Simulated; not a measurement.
# How long does RPA@PBE take for Pt5Bi?

Pt5Bi has 6 atoms, and is taken here with a charge of −1 and with spin multiplicity 1. A run at the RPA@PBE/def2-TZVPD level (271 basis functions) needed 1.9 min, on 4 threads of an Arm Neoverse V1, building on an earlier run. Every run below took under five minutes.

Neighbour distances: Pt–Bi 2.70 to 2.85 Å, Pt–Pt 2.57 to 2.68 Å. Single points, computed with an electronic-structure code. Settings: def2-TZVPD (271 functions); no search from other starts; core potential; started from an earlier run. Each one ran with 4 threads of an Arm Neoverse V1.

| Method | Energy (hartree) | Correlation energy (hartree) | HOMO–LUMO gap (eV) | Wall time | Notes |
| --- | --- | --- | --- | --- | --- |
| PBE-D4 | −811.94499 | – | 0.16 | 11 s | also forces |
| r²SCAN-D4 | −811.99609 | – | 0.30 | 21 s |  |
| PBE0-D4 | −811.56759 | – | 1.63 | 27 s |  |
| r²SCANh-D4 | −811.81579 | – | 0.87 | 36 s |  |
| ωB97M-V | −811.00613 | – | 5.01 | 4.0 min |  |
| B2PLYP | −810.47054 | – | – | 40 s | 4 frozen orbitals |
| MP2 | −808.62779 | −2.96308 | – | 1.8 min | 4 frozen orbitals |
| RPA@PBE | −809.09412 | −3.62216 | – | 1.9 min | 4 frozen orbitals |

No ratio to PBE-D4 is drawn for the higher levels, since the runs differ in settings.

The RPA@PBE run was launched with `dft run in.yaml --threads 4 --pin off --events-out ev --progress --plain --max-ram 4787MiB`.

Each time is the wall time of a single run on a host shared with other jobs, which makes it rough. The program was a development build of December 2026, and later builds may differ in speed. Results belong to these settings; their convergence is not shown here.
